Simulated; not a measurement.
# C2H10ClPSi2: results and run times by method

C2H10ClPSi2 (SMILES CC(Cl)[SiH2]P[SiH3]) has 16 atoms, and is taken here as neutral and with spin multiplicity 1. A run at the r²SCAN-D4/def2-SVP level (150 basis functions) finished in 2.4 s, on 4 threads of an Arm Neoverse V1. Every run below took under ten seconds.

Neighbour distances include: Si–P 2.22 to 2.24 Å, C–Cl 1.80 Å, Si–C 1.92 Å, C–C 1.51 Å. Single points, computed with an electronic-structure code. Each one ran with 4 threads of an Arm Neoverse V1.

| Method | Basis | Energy (hartree) | Wall time | Notes |
| --- | --- | --- | --- | --- |
| r²SCAN-D4 | def2-SVP (150 functions) | −1462.12940 | 2.4 s | no search from other starts |
| HF | STO-3G (56 functions) | −1443.38161 | 0.24 s |  |

No ratio is drawn from the two times, since the runs differ in settings.

The r²SCAN-D4/def2-SVP run was launched with `dft run input.yaml --threads 4 --pin off --max-ram 7830MiB --events-out events.jsonl --progress --plain --runs-dir runs`.

Times are wall-clock times, each measured once on a shared host, where other jobs can slow it. The program was a development build of December 2026, and later builds may differ in speed. Unless noted, its times include a search for a lower state from other starts. Results belong to these settings; their convergence is not shown here.
